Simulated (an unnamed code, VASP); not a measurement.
# What PBE and HSE06 cost for CdZn3S4

The system is a crystal of composition CdZn3S4. A run at the HSE06 level (8 atoms, 4×4×4 k mesh) finished in 81 s in the unnamed code, on 4 threads of an Arm Neoverse V2.

Cell: 8 atoms, space group P-43m, edges of 5.511 Å, angles of 90°, 20.92 Å³ per atom. Single points with forces and stress, computed with the unnamed code. Settings: no spin polarisation.

| Method | Basis | k mesh | Gap (eV) | Pressure (GPa) | Largest force (eV/Å) | Wall time | Hardware | Notes |
| --- | --- | --- | --- | --- | --- | --- | --- | --- |
| PBE | PAW, 420 eV | 6×6×6 | 1.78 | 2.0 | 0.021 | 9.6 s | 4 threads, Arm Neoverse V2 | also bands on a path |
| r²SCAN | PAW, 500 eV | 4×4×4 | 2.30 | 0.0 | 0.000 | 8.0 s | 2 threads, Arm Neoverse V2 |  |
| HSE06 | PAW, 420 eV | 4×4×4 | 2.94 | 1.1 | 0.089 | 81 s | 4 threads, Arm Neoverse V2 | also bands on a path |
| PBE0 | PAW, 420 eV | 4×4×4 | 3.59 | 0.9 | 0.087 | 84 s | 4 threads, Arm Neoverse V2 | also bands on a path |

No ratio to PBE is drawn for r²SCAN, HSE06 or PBE0, since the runs differ in hardware or settings.

Starting cell: 8 atoms, space group P-43m, edges of 5.472 Å, angles of 90°, 20.48 Å³ per atom. Relaxation of cell and atoms, run with VASP 6.6.1. Settings: plane waves to 550 eV with PAW (Cd, S, Zn); a 4×4×4 k mesh; no spin polarisation; r²SCAN+rVV10. Result: relaxed volume 20.71 Å³/atom, gap 2.29 eV.

r²SCAN+rVV10 includes a first relaxation with PBE.

The HSE06 run was launched with `dft run input.yaml --threads 4 --pin off --max-ram 5529MiB --backend cpu --events-out ev --progress --plain --runs-dir out`.

Each time is the wall time of a single run on a host shared with other jobs, which makes it rough. The times of the unnamed code are those of a development build of December 2026. Gaps are read on the k mesh, which can miss the band edges. Results belong to these settings; their convergence is not shown here.
